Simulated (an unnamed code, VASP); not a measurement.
What r²SCAN cost for Ag6Ga3P3

The system is an interface cell of composition Ag6Ga3P3. A relaxation of the atoms and part of the cell at the r²SCAN level (12 atoms, 9×9×2 k mesh) took 8.4 min in the unnamed code, on 8 threads of an Intel Xeon at 2.7 GHz.

Cell: 12 atoms, edges of 3.812, 3.812 and 15.033 Å, angles of 90°. Single point with forces, stress and fields on a grid, run with VASP 6.6.1. Settings: plane waves to 400 eV with PAW (Ag, Ga_d, P); a 9×9×2 k mesh; no spin polarisation; LDA. Result: no gap, largest force 0.029 eV/Å.

Another structure of this composition, at the start: 12 atoms, edges of 3.855, 3.855 and 15.716 Å, angles of 90°. Relaxation of the atoms and part of the cell, run with the unnamed code. Further output: populations. Settings: plane waves to 500 eV with PAW; a 9×9×2 k mesh; no spin polarisation. r²SCAN took 8.4 min on 8 threads of an Intel Xeon at 2.7 GHz. Result: no gap.

The r²SCAN run was launched with:
    dft run input.yaml --threads 8 --pin off --max-ram 20480MiB --backend cpu --events-out ev --progress --plain --runs-dir out

Times are wall-clock times, each measured once on a shared host, where other jobs can slow it. The unnamed code was a development build of December 2026, and later builds may differ in speed. Results belong to these settings; their convergence is not shown here.
